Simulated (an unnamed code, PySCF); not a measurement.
# C5H12O at 14 levels of theory: results, times and hardware

C5H12O (SMILES CCCCCO) has 18 atoms, and is taken here as neutral and with spin multiplicity 1. A run at the CCSD(T)/def2-TZVPP level (354 basis functions) took 17 s in the unnamed code, on one NVIDIA H100 GPU and 2 threads of an AMD EPYC 7R13 (Zen 3).

Neighbour distances: C–O 1.41 Å, C–C 1.52 Å, O–H 0.96 Å, C–H 1.09 to 1.10 Å. Single points, computed with the unnamed code. Hardware for each run: one NVIDIA H100 GPU and 2 threads of an AMD EPYC 7R13 (Zen 3).

| Method | Basis | Energy (hartree) | Correlation energy (hartree) | HOMO–LUMO gap (eV) | Dipole (D) | Wall time | Notes |
| --- | --- | --- | --- | --- | --- | --- | --- |
| LDA | def2-TZVPP (354 functions) | −270.65971 | – | 6.29 | – | 1.8 s |  |
| revPBE-D4 | def2-TZVPP (354 functions) | −273.03566 | – | 6.32 | – | 2.8 s |  |
| B97M-V | def2-TZVPP (354 functions) | −273.06760 | – | 7.02 | – | 7.5 s |  |
| r²SCAN-D4 | def2-TZVPP (354 functions) | −272.92329 | – | 7.38 | 1.50 | 4.6 s | also forces |
| BHLYP-D4 | def2-TZVPP (354 functions) | −272.93143 | – | 10.95 | – | 4.1 s |  |
| HSE06-D4 | def2-TZVPP (354 functions) | −272.75239 | – | 8.00 | – | 5.5 s |  |
| PBE0-D4 | def2-TZVPP (354 functions) | −272.76941 | – | 8.78 | – | 5.5 s |  |
| B2PLYP | def2-TZVPP (354 functions) | −272.84163 | – | – | – | 5.5 s | 6 frozen orbitals |
| MP2 | def2-QZVPP (702 functions) | −272.50310 | −1.19753 | – | – | 8.0 s | 6 frozen orbitals |
| RPA@PBE | def2-TZVPP (354 functions) | −273.09350 | −1.85880 | – | – | 7.5 s | 6 frozen orbitals |
| CCSD(T) | def2-TZVPP (354 functions) | −272.52018 | −1.22754 | – | – | 17 s | 6 frozen orbitals |

No ratio to LDA/def2-TZVPP is drawn for the higher levels, because of different settings or a GPU on a shared host.

Another geometry was used too. Neighbour distances: C–O 1.41 Å, C–C 1.52 to 1.53 Å, O–H 0.96 Å, C–H 1.09 to 1.10 Å. Single points, computed with PySCF 2.14.0. Settings: 6-31G* (108 functions). Hardware for each run: 1 thread of an Intel Xeon at 2.7 GHz.

| Method | Energy (hartree) | Correlation energy (hartree) | HOMO–LUMO gap (eV) | Dipole (D) | Notes |
| --- | --- | --- | --- | --- | --- |
| PBE | −272.59130 | – | 7.04 | 1.48 |  |
| r²SCAN | −272.78973 | – | 8.09 | 1.56 |  |
| PBE0 | −272.64006 | – | 9.82 | 1.58 |  |
| B2PLYP | −272.62811 | – | – | – | 6 frozen orbitals |
| CCSD(T) | −272.09602 | −0.92084 | – | – | 6 frozen orbitals |

The CCSD(T)/def2-TZVPP run was launched with `dft run in.yaml --threads 2 --pin off --events-out ev --progress --plain --max-ram 22528MiB --backend cuda --devices 0, --max-vram 18GiB`.

Each time is the wall time of a single run on a shared host, where other jobs can slow it. Other jobs may have used the GPU too. The unnamed code was a development build of December 2026, and later builds may differ in speed. Unless noted, its times include a search for a lower state from other starts. Results belong to these settings; their convergence is not shown here.
